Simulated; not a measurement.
# How long does CCSD(T) take for TaO4?

TaO4 has 5 atoms, and is taken here with a charge of −3 and with spin multiplicity 1. A run at the CCSD(T)/def2-TZVPD level (203 basis functions) took 2.5 min, on 4 threads of an Arm Neoverse V2, building on an earlier run.

Neighbour distances: Ta–O 1.89 Å. Single points, run with an electronic-structure code. Settings: def2-TZVPD (203 functions); no search from other starts; core potential; started from an earlier run. Hardware for each run: 4 threads of an Arm Neoverse V2.

| Method | Energy (hartree) | Correlation energy (hartree) | HOMO–LUMO gap (eV) | Wall time | Notes |
| --- | --- | --- | --- | --- | --- |
| LDA | −355.75079 | – | 1.30 | 0.95 s |  |
| PBE-D4 | −357.70415 | – | 1.12 | 1.6 s |  |
| r²SCAN-D4 | −357.84273 | – | 1.53 | 3.6 s | also forces |
| B3LYP-D4 | −357.98549 | – | 2.41 | 2.5 s |  |
| PBE0-D4 | −357.60751 | – | 2.70 | 2.4 s |  |
| ωB97M-V | −357.78378 | – | 5.46 | 7.5 s |  |
| B2PLYP | −357.66132 | – | – | 4.0 s | 4 frozen orbitals |
| RPA@PBE | −357.65725 | −2.01589 | – | 5.0 s | 4 frozen orbitals |
| CCSD(T) | −357.17245 | −1.42556 | – | 2.5 min | 4 frozen orbitals |

No ratio to PBE-D4 is drawn for the higher levels, because of different settings or a start from an earlier run. The highest filled level lies above zero in at least one run, where the extra charge is then held only by the finite basis.

The CCSD(T) run was launched with `dft run in.yaml --threads 4 --pin off --events-out ev --progress --plain --max-ram 3916MiB`.

Each time is the wall time of a single run on a host shared with other jobs, which makes it rough. The times of the program are those of a development build of December 2026. Results belong to these settings; their convergence is not shown here.
